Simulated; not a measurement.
# PHO2 at 13 levels of theory: results, times and hardware

PHO2 has 4 atoms, and is taken here as neutral and with spin multiplicity 1. A run at the CCSDT(Q)/cc-pVDZ level (51 basis functions) needed 83 s, on 1 thread of an AMD EPYC. Every run below took under five minutes.

Neighbour distances: P–O 1.45 Å, P–H 1.41 Å. Single points, run with an electronic-structure code. Settings: cc-pVDZ (51 functions). Each run used 1 thread of an AMD EPYC.

| Method | Energy (hartree) | Correlation energy (hartree) | HOMO–LUMO gap (eV) | Dipole (D) | Wall time | Notes |
| --- | --- | --- | --- | --- | --- | --- |
| PBE | −492.08691 | – | 5.24 | – | 1.4 s |  |
| B97M-V | −492.26235 | – | – | – | 5.5 s |  |
| r²SCAN | −492.30145 | – | – | 2.36 | 3.6 s | also forces |
| HF | −491.03245 | – | 15.58 | 2.96 | 1.2 s | also forces |
| B3LYP | −492.40694 | – | – | – | 2.1 s |  |
| PBE0 | −492.10523 | – | 7.91 | 2.45 | 2.5 s | also forces |
| ωB97M-V | −492.33501 | – | 12.58 | 2.47 | 7.0 s | also forces |
| B2PLYP | −492.14235 | – | – | – | 3.0 s | 7 frozen orbitals |
| MP2 | −491.52588 | −0.49343 | – | – | 1.5 s | 7 frozen orbitals; unrestricted |
| RPA@PBE | −491.73081 | −0.73891 | – | – | 2.9 s | 7 frozen orbitals |
| CCSD(T) | −491.54764 | −0.51519 | – | – | 6.0 s | 7 frozen orbitals; also forces |
| BCCD(T) | −491.54797 | −0.51552 | – | – | 2.7 s | 7 frozen orbitals |
| CCSDT(Q) | −491.55075 | −0.51830 | – | – | 83 s | 7 frozen orbitals |

On like hardware and at like settings, RPA@PBE took about 2.0 times as long as PBE, BCCD(T) about 1.9 times and CCSDT(Q) about 59 times. No ratio to PBE is drawn for some of the others, since the runs differ in settings. CCSDT(Q) lies 3.11 millihartree below CCSD(T).

The CCSDT(Q) run was launched with `dft run in.yaml --threads 1 --pin off --events-out ev --progress --plain --max-ram 2393MiB`.

Each time is the wall time of a single run on a host shared with other jobs, which makes it rough. The times of the program are those of a development build of December 2026. Unless noted, its times include a search for a lower state from other starts. Results belong to these settings; their convergence is not shown here.
